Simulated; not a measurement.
# How long does PBE0 take for GeNHOF?

GeNHOF has 5 atoms, and is taken here with a charge of +1 and with spin multiplicity 3, which need not be its ground state. A run at the PBE0/def2-TZVPD level (180 basis functions) needed 27 s, on 1 thread of an AMD EPYC (Zen 3).

Neighbour distances: Ge–F 1.74 Å, Ge–N 2.33 Å, N–O 1.19 Å, N–H 1.08 Å. Single point, run with an electronic-structure code. Settings: def2-TZVPD (180 functions); unrestricted. PBE0 took 27 s on 1 thread of an AMD EPYC (Zen 3). Result: energy −2306.65755 hartree.

Another geometry was used too. Neighbour distances: Ge–F 1.72 Å, Ge–N 2.29 Å, N–O 1.18 Å, N–H 1.07 Å. Single point, computed with an electronic-structure code. Settings: def2-SVP (79 functions); unrestricted; no search from other starts. r²SCAN-D4 took 8.4 s on 1 thread of an AMD EPYC (Zen 3). Result: energy −2306.49909 hartree.

The PBE0/def2-TZVPD run was launched with `dft run input.yaml --threads 1 --pin off --max-ram 2610MiB --events-out events.jsonl --progress --plain --runs-dir runs`.

Each time is the wall time of a single run on a shared host, where other jobs can slow it. The program was a development build of December 2026, and later builds may differ in speed. Unless noted, its times include a search for a lower state from other starts. The results hold for the settings shown, and need not be converged.
